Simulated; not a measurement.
What PBE and CCSD(T) cost for SiClF2

SiClF2 (SMILES F[Si](F)Cl) has 4 atoms, and is taken here as neutral and with spin multiplicity 4, which need not be its ground state. A run at the CCSD(T)/aug-cc-pVDZ level (100 basis functions) finished in 3.8 min, on 1 thread of an Arm Neoverse V1.

Neighbour distances: Si–Cl 2.04 Å, Si–F 1.58 Å. Single points, computed with an electronic-structure code. Settings: aug-cc-pVDZ (100 functions); unrestricted. Hardware for each run: 1 thread of an Arm Neoverse V1.

Method     Energy (hartree)  Correlation energy (hartree)  Wall time  Notes
PBE        −948.68777        –                             61 s
SVWN5      −945.30842        –                             28 s
r²SCAN     −949.07065        –                             1.9 min
HF         −947.16333        –                             37 s
B3LYP      −949.22705        –                             2.1 min
CAM-B3LYP  −949.16893        –                             91 s
PBE0       −948.74125        –                             55 s
MP2        −947.76670        −0.60337                      44 s       12 frozen orbitals
CCSD(T)    −947.80647        −0.64314                      3.8 min    12 frozen orbitals

No ratio to PBE is drawn for the higher levels, because of different settings or searches for a lower state. MP2 gives 94 % of the correlation energy of CCSD(T).

The CCSD(T) run was launched with:
    dft run in.yaml --threads 1 --pin off --max-ram 2610MiB --events-out events.jsonl --progress --plain --runs-dir runs

Each time is the wall time of a single run on a shared host, where other jobs can slow it. The program was a development build of December 2026, and later builds may differ in speed. Unless noted, its times include a search for a lower state from other starts. The results hold for the settings shown, and need not be converged.
